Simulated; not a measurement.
# How long does r²SCAN take for CH6NO?

CH6NO (SMILES CN[OH2+]) has 9 atoms, and is taken here with a charge of +1 and with spin multiplicity 1. A run at the r²SCAN-D4/def2-SVP level (72 basis functions) needed 2.5 s, on 1 thread of an Intel Xeon at 2.5 GHz (Skylake/Cascade Lake). Every run below took under ten seconds.

Neighbour distances include: N–O 1.54 Å, C–N 1.43 Å, O–H 0.99 Å, N–H 1.02 Å. Single points, run with an electronic-structure code. Each run used 1 thread of an Intel Xeon at 2.5 GHz (Skylake/Cascade Lake).

| Method | Basis | Energy (hartree) | Wall time | Notes |
| --- | --- | --- | --- | --- |
| r²SCAN-D4 | def2-SVP (72 functions) | −171.08964 | 2.5 s | no search from other starts |
| HF | STO-3G (21 functions) | −168.20747 | 0.28 s |  |

No ratio is drawn from the two times, since the runs differ in settings.

The r²SCAN-D4/def2-SVP run was launched with `dft run input.yaml --threads 1 --pin off --max-ram 2610MiB --events-out events.jsonl --progress --plain --runs-dir runs`.

Each time is the wall time of a single run on a shared host, where other jobs can slow it. The times of the program are those of a development build of December 2026. Unless noted, its times include a search for a lower state from other starts. The results hold for the settings shown, and need not be converged.
